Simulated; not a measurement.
# C6H12 at 2 levels of theory: results, times and hardware

C6H12 has 18 atoms, and is taken here with a charge of −1 and with spin multiplicity 2. A run at the B3LYP/x2c-TZVPPall level (354 basis functions) took 27 s, on one NVIDIA H100 GPU and 2 threads of an AMD EPYC 7R13 (Zen 3). Every run below took under a minute.

Neighbour distances: C–C 1.33 to 1.54 Å, C–H 1.08 to 1.10 Å. Single points, run with an electronic-structure code. Settings: unrestricted. Each one ran with one NVIDIA H100 GPU and 2 threads of an AMD EPYC 7R13 (Zen 3).

| Method | Basis | Energy (hartree) | Wall time | Notes |
| --- | --- | --- | --- | --- |
| LDA | cc-pVTZ (348 functions) | −233.60864 | 6.5 s | no search from other starts |
| B3LYP | x2c-TZVPPall (354 functions) | −235.95802 | 27 s | also forces |

No cost ratio is given, since the runs differ in settings.

The B3LYP/x2c-TZVPPall run was launched with `dft run in.yaml --threads 2 --pin off --events-out ev --progress --plain --max-ram 22528MiB --backend cuda --devices 0, --max-vram 18GiB`.

Times are wall-clock times, each measured once on a host shared with other jobs, which makes it rough. Other jobs may have used the GPU too. The times of the program are those of a development build of December 2026. Unless noted, its times include a search for a lower state from other starts. Results belong to these settings; their convergence is not shown here.
